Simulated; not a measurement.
# C2H4AlI: results and run times by method

C2H4AlI (SMILES [CH2-][C+]1[AlH2-][I+]1) has 8 atoms, and is taken here as neutral and with spin multiplicity 1. A run at the r²SCAN-D4/def2-SVP level (92 basis functions) took 5.7 s, on 1 thread of an AMD EPYC (Zen 3). Every run below took under ten seconds.

Neighbour distances include: Al–I 2.68 Å, C–I 2.32 Å, Al–C 2.00 Å, C–C 1.31 Å. Single points, computed with an electronic-structure code. Each run used 1 thread of an AMD EPYC (Zen 3).
- r²SCAN-D4 (def2-SVP, 92 functions; no search from other starts; core potential): 5.7 s; energy −618.60630 hartree
- HF (STO-3G, 50 functions): 1.9 s; energy −7166.79268 hartree

No cost ratio is given, since the runs differ in settings.

The r²SCAN-D4/def2-SVP run was launched with `dft run input.yaml --threads 1 --pin off --max-ram 2610MiB --events-out events.jsonl --progress --plain --runs-dir runs`.

Times are wall-clock times, each measured once on a shared host, where other jobs can slow it. The times of the program are those of a development build of December 2026. Unless noted, its times include a search for a lower state from other starts. The results hold for the settings shown, and need not be converged.
